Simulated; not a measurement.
# W19Se36 at 4 levels of theory: results, times and hardware

The system is a supercell of composition W19Se36 with a charge of +3 per cell. A run at the HSE06 level (55 atoms, 1×1×1 shifted k mesh) needed 3.6 min, on one NVIDIA H100 GPU and 2 threads of an AMD EPYC 7R13 (Zen 3), building on an earlier run. Every run below took under five minutes.

Cell: 55 atoms, edges of 9.750, 9.750 and 12.826 Å, angles of 90°, 90° and 120°, 19.20 Å³ per atom. Single points with forces, computed with an electronic-structure code. Settings: a 1×1×1 shifted k mesh; spin-polarised; total moment held. Each one ran with one NVIDIA H100 GPU and 2 threads of an AMD EPYC 7R13 (Zen 3).

| Method | Basis | Gap (eV) | Largest force (eV/Å) | Net moment (μB) | Wall time | Notes |
| --- | --- | --- | --- | --- | --- | --- |
| LDA | PAW (an earlier set), 420 eV | 0.09 | 0.509 | 1.00 | 11 s |  |
| PBE | PAW (an earlier set), 550 eV | 0.27 | 0.046 | 1.00 | 18 s |  |
| r²SCAN | PAW (an earlier set), 500 eV | 0.74 | 0.420 | 1.00 | 53 s |  |
| HSE06 | PAW (an earlier set), 420 eV | – | 0.608 | – | 3.6 min | started from an earlier run; also populations, field gradients and analysis of states |

No ratio to PBE is drawn for r²SCAN or HSE06, since the runs differ in settings. At one k point in this cell, the results of HSE06 may be off.

Times are wall-clock times, each measured once on a shared host, where other jobs can slow it. Other jobs may have used the GPU too. The program was a development build of December 2026, and later builds may differ in speed. With spin, its times can include a search for a lower state. Gaps lie between the cell's highest filled and lowest empty level on the k mesh. The 1×1×1 mesh is coarse, and a denser one would cost more. The results hold for the settings shown, and need not be converged.
